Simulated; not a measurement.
Timings for Mo31HS64: PBE, HSE06 and more

The system is a supercell of composition Mo31HS64. A run at the HSE06 level (96 atoms, 1×1×1 shifted k mesh) needed 86 s, on one NVIDIA H100 GPU and 4 threads of an AMD EPYC 7R13 (Zen 3), building on an earlier run. Every run below took under five minutes.

Cell: 96 atoms, edges of 12.489, 12.489 and 12.083 Å, angles of 90°, 90° and 120°, 17.00 Å³ per atom. Single points with forces, run with an electronic-structure code. Settings: spin-polarised; total moment held. Each run used one NVIDIA H100 GPU and 4 threads of an AMD EPYC 7R13 (Zen 3).

Method  Basis                         k mesh         Gap (eV)  Largest force (eV/Å)  Net moment (μB)  Wall time  Notes
PBE     PAW (an earlier set), 420 eV  2×2×2 shifted  0.02      0.126                 3.00             39 s       started from an earlier run; also populations, field gradients and analysis of states
r²SCAN  PAW (an earlier set), 500 eV  1×1×1 shifted  0.23      0.317                 3.00             9.0 s
HSE06   PAW (an earlier set), 420 eV  1×1×1 shifted  –         0.579                 –                86 s       started from an earlier run; also populations, field gradients and analysis of states

No ratio to PBE is drawn for r²SCAN or HSE06, since the runs differ in settings. At one k point in this cell, the results of HSE06 may be off.

Each time is the wall time of a single run on a host shared with other jobs, which makes it rough. Other jobs may have used the GPU too. The program was a development build of December 2026, and later builds may differ in speed. With spin, its times can include a search for a lower state. Gaps lie between the cell's highest filled and lowest empty level on the k mesh. The results hold for the settings shown, and need not be converged.
